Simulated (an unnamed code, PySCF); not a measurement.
# How long does CCSD(T) take for Al2H4O5?

Al2H4O5 has 11 atoms, and is taken here as neutral and with spin multiplicity 1. A run at the CCSD(T)/def2-QZVPP level (530 basis functions) needed 27 s in the unnamed code, on one NVIDIA H100 GPU and 4 threads of an AMD EPYC 7R13 (Zen 3).

Neighbour distances: Al–O 1.69 to 1.70 Å, O–H 0.96 Å. Single points, run with the unnamed code. Each one ran with one NVIDIA H100 GPU and 4 threads of an AMD EPYC 7R13 (Zen 3).

| Method | Basis | Energy (hartree) | Dipole (D) | Wall time | Notes |
| --- | --- | --- | --- | --- | --- |
| LDA | def2-TZVPP | −859.16121 | 1.39 | 2.7 s | also forces |
| PBE-D4 | def2-TZVPP | −863.27977 | 1.34 | 2.4 s | also forces |
| B97M-V | def2-TZVPP | −863.71096 | 1.37 | 5.4 s | also forces |
| r²SCAN-D4 | def2-TZVPP | −863.72123 | 1.40 | 2.7 s | also forces |
| B3LYP-D4 | def2-TZVPP | −864.00948 | 1.42 | 3.5 s | also forces |
| PBE0-D4 | def2-TZVPP | −863.31967 | 1.42 | 4.0 s | also forces |
| ωB97M-V | def2-TZVPP | −863.82082 | 1.43 | 3.9 s | also forces |
| B2PLYP | def2-TZVPP | −863.49461 | – | 3.1 s |  |
| MP2 | def2-TZVPP | −862.40033 | – | 3.3 s |  |
| CCSD(T) | def2-TZVPP | −862.45478 | – | 5.7 s |  |
| CCSD(T) | def2-QZVPP (530 functions) | −862.59494 | – | 27 s |  |

No ratio to PBE-D4/def2-TZVPP is drawn for the higher levels, because of different settings or a GPU on a shared host.

Neighbour distances: Al–O 1.69 to 1.70 Å, O–H 0.96 Å. Single points, computed with the unnamed code. Settings: def2-TZVP (253 functions); no search from other starts; started from an earlier run. Each one ran with 4 threads of an Arm Neoverse V2.

| Method | Energy (hartree) | Correlation energy (hartree) | HOMO–LUMO gap (eV) | Dipole (D) | Wall time | Notes |
| --- | --- | --- | --- | --- | --- | --- |
| PBE-D4 | −863.27107 | – | 5.44 | 2.48 | 2.6 s | also forces |
| RPA@PBE | −862.96981 | −2.00472 | – | – | 5.5 s | 15 frozen orbitals |

No ratio is drawn from the two times, since the runs differ in settings.

Another geometry was used too. Neighbour distances: Al–O 1.69 Å, O–H 0.96 Å. Single points, run with PySCF 2.14.0. Settings: density fitting. Each one ran with 2 threads of an Intel Xeon 6975P-C (Granite Rapids).

| Method | Basis | Energy (hartree) | Correlation energy (hartree) | HOMO–LUMO gap (eV) | Notes |
| --- | --- | --- | --- | --- | --- |
| PBE-D4 | def2-TZVPP (295 functions) | −863.27642 | – | 5.29 |  |
| r²SCAN-D4 | def2-TZVPP (295 functions) | −863.71770 | – | 6.14 |  |
| ωB97M-V | def2-TZVPP (295 functions) | −863.81712 | – | 11.78 |  |
| B2PLYP | def2-TZVPP (295 functions) | −863.49070 | – | – | 15 frozen orbitals |
| MP2 | def2-TZVPP (295 functions) | −862.39603 | −1.34455 | – | 15 frozen orbitals |
| CCSD(T) | def2-SVP (126 functions) | −861.47271 | −1.08825 | – | 15 frozen orbitals |

The CCSD(T)/def2-SVP run was launched with `python input.py`.

Each time is the wall time of a single run on a host shared with other jobs, which makes it rough. Other jobs may have used the GPU too. The unnamed code was a development build of December 2026, and later builds may differ in speed. Unless noted, its times include a search for a lower state from other starts. The results hold for the settings shown, and need not be converged.
